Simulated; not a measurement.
C3H6ClLi at 2 levels of theory: results, times and hardware

C3H6ClLi has 11 atoms, and is taken here as neutral and with spin multiplicity 1. A run at the r²SCAN-D4/def2-SVP level (99 basis functions) needed 3.3 s, on 1 thread of an Arm Neoverse V2. Every run below took under ten seconds.

Neighbour distances include: C–Cl 1.90 Å, Li–Cl 2.21 Å, C–C 1.52 Å, Li–C 1.94 Å. Single points, run with an electronic-structure code. Each one ran with 1 thread of an Arm Neoverse V2.

Method     Basis                    Energy (hartree)  Wall time  Notes
r²SCAN-D4  def2-SVP (99 functions)  −585.29558        3.3 s      no search from other starts
HF         STO-3G (35 functions)    −577.62983        0.20 s

No ratio is drawn from the two times, since the runs differ in settings.

The r²SCAN-D4/def2-SVP run was launched with:
    dft run input.yaml --threads 1 --pin off --max-ram 2610MiB --events-out events.jsonl --progress --plain --runs-dir runs

Each time is the wall time of a single run on a shared host, where other jobs can slow it. The times of the program are those of a development build of December 2026. Unless noted, its times include a search for a lower state from other starts. Results belong to these settings; their convergence is not shown here.
